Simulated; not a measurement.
# ScOBr at 2 levels of theory: results, times and hardware

The system is a crystal of composition ScOBr. A relaxation of cell and atoms at the r²SCAN level (6 atoms, 6×6×4 k mesh) finished in 97 s, on 1 thread of an Arm Neoverse V2.

Starting cell: 6 atoms, space group Pmmn, edges of 3.561, 3.963 and 8.936 Å, angles of 90°, 21.02 Å³ per atom. Relaxations of cell and atoms, computed with an electronic-structure code. Settings: a 6×6×4 k mesh; no spin polarisation.

| Method | Basis | Relaxed volume (Å³/atom) | Gap (eV) | Wall time | Hardware |
| --- | --- | --- | --- | --- | --- |
| PBE | PAW, 420 eV | 22.62 | 3.23 | 2.2 min | 1 thread, Intel Xeon Platinum 8375C (Ice Lake) |
| r²SCAN | PAW, 500 eV | 20.95 | 3.73 | 97 s | 1 thread, Arm Neoverse V2 |

No cost ratio is given, since the runs differ in hardware and settings.

The r²SCAN run was launched with `dft run input.yaml --threads 1 --pin off --max-ram 2560MiB --backend cpu --events-out ev --progress --plain --runs-dir out`.

Each time is the wall time of a single run on a shared host, where other jobs can slow it. The times of the program are those of a development build of December 2026. Gaps are read on the k mesh, which can miss the band edges. Results belong to these settings; their convergence is not shown here.
